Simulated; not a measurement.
# The cost of calculations on C6H18BP

C6H18BP (SMILES C[B-](C)(C)[P+](C)(C)C) has 26 atoms, and is taken here as neutral and with spin multiplicity 1. A run at the CCSD(T)/def2-TZVPP level (511 basis functions) finished in 70 s, on one NVIDIA H100 GPU and 4 threads of an AMD EPYC 7R13 (Zen 3). Every run below took under five minutes.

Neighbour distances: C–P 1.81 Å, B–P 1.96 Å, B–C 1.63 Å, C–H 1.09 to 1.10 Å. Single points, run with an electronic-structure code. Hardware for each run: one NVIDIA H100 GPU and 4 threads of an AMD EPYC 7R13 (Zen 3).

| Method | Basis | Energy (hartree) | Correlation energy (hartree) | HOMO–LUMO gap (eV) | Dipole (D) | Wall time | Notes |
| --- | --- | --- | --- | --- | --- | --- | --- |
| BLYP-D4 | def2-TZVPP (511 functions) | −605.69649 | – | 5.70 | – | 2.7 s |  |
| revPBE-D4 | def2-TZVPP (511 functions) | −605.75338 | – | 5.85 | – | 2.8 s |  |
| B97M-V | def2-TZVPP (511 functions) | −605.77361 | – | 6.13 | – | 5.5 s |  |
| r²SCAN-D4 | def2-TZVPP (511 functions) | −605.64673 | – | 6.66 | 4.88 | 4.0 s | also forces |
| HSE06-D4 | def2-TZVPP (511 functions) | −605.36375 | – | 6.94 | – | 4.9 s |  |
| PBE0-D4 | def2-TZVPP (511 functions) | −605.39045 | – | 7.70 | – | 4.6 s |  |
| r²SCANh-D4 | def2-TZVPP (511 functions) | −605.63869 | – | 7.31 | – | 5.5 s |  |
| PBE-QIDH | def2-TZVPP (511 functions) | −605.25466 | – | – | – | 4.2 s | 12 frozen orbitals |
| MP2 | def2-QZVPP (1009 functions) | −604.72794 | −1.45757 | – | – | 7.5 s | 12 frozen orbitals |
| RPA@PBE | def2-TZVPP (511 functions) | −605.51754 | −2.35125 | – | – | 5.5 s | 12 frozen orbitals |
| CCSD(T) | def2-TZVPP (511 functions) | −604.77454 | −1.52690 | – | – | 70 s | 12 frozen orbitals |

No ratio to BLYP-D4/def2-TZVPP is drawn for the higher levels, because of different settings or a GPU on a shared host.

The CCSD(T)/def2-TZVPP run was launched with `dft run in.yaml --threads 4 --pin off --events-out ev --progress --plain --max-ram 46080MiB --backend cuda --devices 0, --max-vram 37GiB`.

Times are wall-clock times, each measured once on a host shared with other jobs, which makes it rough. Other jobs may have used the GPU too. The times of the program are those of a development build of December 2026. Unless noted, its times include a search for a lower state from other starts. The results hold for the settings shown, and need not be converged.
